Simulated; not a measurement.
CHGeSi: results and run times by method

CHGeSi has 4 atoms, and is taken here as neutral and with spin multiplicity 2. A run at the CCSDT(Q)/cc-pVDZ level (64 basis functions) needed 3.5 min, on 1 thread of an Arm Neoverse V1. Every run below took under five minutes.

Neighbour distances: Ge–Si 2.25 Å, Si–C 1.74 Å, Ge–H 1.79 Å, Si–H 1.70 Å. Single points, run with an electronic-structure code. Settings: cc-pVDZ (64 functions); unrestricted. Each one ran with 1 thread of an Arm Neoverse V1.

Method    Energy (hartree)  Correlation energy (hartree)  Wall time  Notes
PBE       −2404.43453       –                             21 s
r²SCAN    −2404.87760       –                             63 s
HF        −2402.49271       –                             14 s
B3LYP     −2405.00108       –                             7.0 s
PBE0      −2404.50257       –                             18 s
ωB97M-V   −2404.78066       –                             34 s
B2PLYP    −2404.34540       –                             31 s       20 frozen orbitals
MP2       −2402.73598       −0.24327                      28 s       20 frozen orbitals
RPA@PBE   −2402.93948       −0.51485                      21 s       20 frozen orbitals
CCSD(T)   −2402.80397       −0.31127                      94 s       20 frozen orbitals
CCSDT(Q)  −2402.81290       −0.32019                      3.5 min    20 frozen orbitals

No ratio to PBE is drawn for the higher levels, because of different settings or searches for a lower state. ⟨S²⟩ of the unrestricted determinant reaches 1.55, against 0.75 for a pure spin state. CCSDT(Q) lies 8.93 millihartree below CCSD(T). The T1 diagnostic reaches 0.098, so coupled cluster is less dependable here than usual.

The CCSDT(Q) run was launched with:
    dft run in.yaml --threads 1 --pin off --events-out ev --progress --plain --max-ram 2393MiB

Times are wall-clock times, each measured once on a shared host, where other jobs can slow it. The program was a development build of December 2026, and later builds may differ in speed. Unless noted, its times include a search for a lower state from other starts. The results hold for the settings shown, and need not be converged.
